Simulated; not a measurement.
# How long does CCSD(T) take for C3H4AlFO?

C3H4AlFO (SMILES C#[C][Al]([OH])[CH2]F) has 10 atoms, and is taken here as neutral and with spin multiplicity 1. A run at the CCSD(T)/def2-TZVPP level (253 basis functions) needed 3.0 min, on 4 threads of an Arm Neoverse V2. Every run below took under five minutes.

Neighbour distances include: Al–O 1.69 Å, Al–C 1.90 to 1.97 Å, C–F 1.40 Å, C–C 1.21 Å. Single points, run with an electronic-structure code. Hardware for each run: 4 threads of an Arm Neoverse V2.

| Method | Basis | Energy (hartree) | Correlation energy (hartree) | HOMO–LUMO gap (eV) | Dipole (D) | Wall time | Notes |
| --- | --- | --- | --- | --- | --- | --- | --- |
| LDA | def2-TZVPP (253 functions) | −531.03489 | – | 4.59 | – | 1.2 s |  |
| BLYP-D4 | def2-TZVPP (253 functions) | −534.30766 | – | 4.72 | – | 1.9 s |  |
| B97M-V | def2-TZVPP (253 functions) | −534.23316 | – | 5.26 | – | 9.5 s |  |
| r²SCAN-D4 | def2-TZVPP (253 functions) | −534.17355 | – | 5.22 | 1.90 | 5.0 s | also forces |
| HSE06-D4 | def2-TZVPP (253 functions) | −533.89501 | – | 6.21 | – | 3.2 s |  |
| PBE0-D4 | def2-TZVPP (253 functions) | −533.91533 | – | 6.98 | – | 3.0 s |  |
| r²SCAN0-D4 | def2-TZVPP (253 functions) | −534.12814 | – | 7.31 | – | 5.5 s |  |
| B2PLYP | def2-TZVPP (253 functions) | −534.03493 | – | – | – | 6.0 s | 10 frozen orbitals |
| MP2 | def2-QZVPP (475 functions) | −533.41529 | −1.10673 | – | – | 21 s | 10 frozen orbitals |
| RPA@PBE | def2-TZVPP (253 functions) | −533.83704 | −1.61234 | – | – | 6.5 s | 10 frozen orbitals |
| CCSD(T) | def2-TZVPP (253 functions) | −533.38194 | −1.09342 | – | – | 3.0 min | 10 frozen orbitals |

On like hardware and at like settings, B2PLYP/def2-TZVPP took about 5.0 times as long as LDA/def2-TZVPP, RPA@PBE/def2-TZVPP about 5.4 times and CCSD(T)/def2-TZVPP about 150 times. No ratio to LDA/def2-TZVPP is drawn for r²SCAN-D4/def2-TZVPP or MP2/def2-QZVPP, since the runs differ in settings.

The CCSD(T)/def2-TZVPP run was launched with `dft run in.yaml --threads 4 --pin off --events-out ev --progress --plain --max-ram 10444MiB`.

Times are wall-clock times, each measured once on a host shared with other jobs, which makes it rough. The times of the program are those of a development build of December 2026. Unless noted, its times include a search for a lower state from other starts. The results hold for the settings shown, and need not be converged.
